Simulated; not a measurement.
# Timings for LiPH2O4: PBE and r²SCAN

The system is a periodic cell of composition LiPH2O4. A run at the r²SCAN level (32 atoms, 3×3×3 k mesh) finished in 1.8 min, on 1 thread of an Arm Neoverse V1. Every run below took under five minutes.

Cell: 32 atoms, space group Pna2_1, edges of 6.394, 7.702 and 6.926 Å, angles of 90°, 10.66 Å³ per atom. Single points with forces, stress, populations, fields on a grid and field gradients, computed with an electronic-structure code. Settings: a 3×3×3 k mesh; no spin polarisation. Each one ran with 1 thread of an Arm Neoverse V1.
- PBE (plane waves to 420 eV with PAW): 55 s; gap 5.61 eV, pressure 0.2 GPa, largest force 0.146 eV/Å
- r²SCAN (plane waves to 500 eV with PAW): 1.8 min; gap 6.16 eV, pressure −4.1 GPa, largest force 0.562 eV/Å

No cost ratio is given, since the runs differ in settings.

The r²SCAN run was launched with `dft run input.yaml --threads 1 --pin off --max-ram 2560MiB --backend cpu --events-out ev --progress --plain --runs-dir out`.

Each time is the wall time of a single run on a shared host, where other jobs can slow it. The times of the program are those of a development build of December 2026. Gaps are read on the k mesh, which can miss the band edges. The results hold for the settings shown, and need not be converged.
